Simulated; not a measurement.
# The cost of calculations on TaN3H6S

TaN3H6S (SMILES [NH2][Ta]([NH2])([NH2])=[S]) has 11 atoms, and is taken here as neutral and with spin multiplicity 3, which need not be its ground state. A run at the CCSD(T)/def2-SVP level (122 basis functions) needed 50 s, on 2 threads of an AMD EPYC 9R45 (Zen 5). Every run below took under five minutes.

Neighbour distances: Ta–S 2.39 Å, Ta–N 1.99 Å, N–H 1.02 Å. Single points, run with an electronic-structure code. Settings: unrestricted; core potential. Each one ran with 2 threads of an AMD EPYC 9R45 (Zen 5).

| Method | Basis | Energy (hartree) | Correlation energy (hartree) | Wall time | Notes |
| --- | --- | --- | --- | --- | --- |
| MP2 | def2-TZVPP (275 functions) | −622.14399 | −1.17881 | 25 s | 8 frozen orbitals |
| CCSD(T) | def2-SVP (122 functions) | −621.56359 | −0.96012 | 50 s | 8 frozen orbitals |

No cost ratio is given, since the runs differ in settings.

Another geometry was used too. Neighbour distances: Ta–S 2.18 Å, Ta–N 1.98 Å, N–H 1.02 Å. Single point, computed with an electronic-structure code. Settings: def2-TZVPD (254 functions); unrestricted; core potential. PBE0 took 74 s on 2 threads of an AMD EPYC 9R45 (Zen 5). Result: energy −622.86420 hartree.

The CCSD(T)/def2-SVP run was launched with `dft run input.yaml --threads 2 --pin off --max-ram 5220MiB --events-out events.jsonl --progress --plain --runs-dir runs`.

Times are wall-clock times, each measured once on a shared host, where other jobs can slow it. The program was a development build of December 2026, and later builds may differ in speed. Unless noted, its times include a search for a lower state from other starts. Results belong to these settings; their convergence is not shown here.
